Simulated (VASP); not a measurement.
# LaCuP at 2 levels of theory: results, times and hardware

The system is a crystal of composition LaCuP. A run at the r²SCAN level (3 atoms, 7×7×4 k mesh) took 10 min in VASP, with 1 MPI rank on an Intel Xeon Platinum 8488C (Sapphire Rapids).

Cell: 3 atoms, space group P3m1, edges of 4.154, 4.154 and 6.735 Å, angles of 90°, 90° and 60°, 33.54 Å³ per atom. Single points with forces and stress, run with VASP 6.6.1. Settings: no spin polarisation.

| Method | Basis | k mesh | Gap (eV) | Pressure (GPa) | Largest force (eV/Å) | Wall time | Hardware | Notes |
| --- | --- | --- | --- | --- | --- | --- | --- | --- |
| PBEsol | PAW (Cu, La, P), 600 eV | 5×5×3 | none | −4.6 | 0.686 | 2.0 min | 1 MPI rank, AMD EPYC (Zen 5) |  |
| r²SCAN | PAW (Cu, La, P), 520 eV | 7×7×4 | none | −3.5 | 0.750 | 10 min | 1 MPI rank, Intel Xeon Platinum 8488C (Sapphire Rapids) | also populations |

No ratio is drawn from the two times, since the runs differ in hardware and settings. The forces show that the atoms are well away from equilibrium. The time of r²SCAN includes a first step with PBE, which took 2.4 min.

Each step of the r²SCAN run was launched with `mpirun -np 1 vasp_std > vasp.out`.

Each time is the wall time of a single run on a host shared with other jobs, which makes it rough. The results hold for the settings shown, and need not be converged.
